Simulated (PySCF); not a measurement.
# The cost of calculations on SiNH3

SiNH3 has 5 atoms, and is taken here with a charge of −1 and with spin multiplicity 4, which need not be its ground state. A run at the MP2/ma-def2-TZVP level (94 basis functions) needed 2.3 s in PySCF, on 1 thread of an Intel Xeon at 2.8 GHz. Every run below took under ten seconds.

Neighbour distances: Si–N 1.80 Å, Si–H 1.49 Å. Single points, computed with PySCF 2.14.0 (with in-house routines). Settings: ma-def2-TZVP (94 functions); unrestricted. Hardware for each run: 1 thread of an Intel Xeon at 2.8 GHz.

| Method | Energy (hartree) | Correlation energy (hartree) | Wall time | Notes |
| --- | --- | --- | --- | --- |
| HF | −345.05582 | – | 0.77 s | density fitting |
| ωB97X-D3(BJ) | −345.96324 | – | 4.5 s | density fitting |
| MP2 | −345.30541 | −0.24958 | 2.3 s | 6 frozen orbitals |

No ratio to HF is drawn for ωB97X-D3(BJ) or MP2, because of different settings or a very short run. The highest filled level lies above zero in at least one run, where the extra charge is then held only by the finite basis.

Each time is the wall time of a single run on a host shared with other jobs, which makes it rough. Results belong to these settings; their convergence is not shown here.
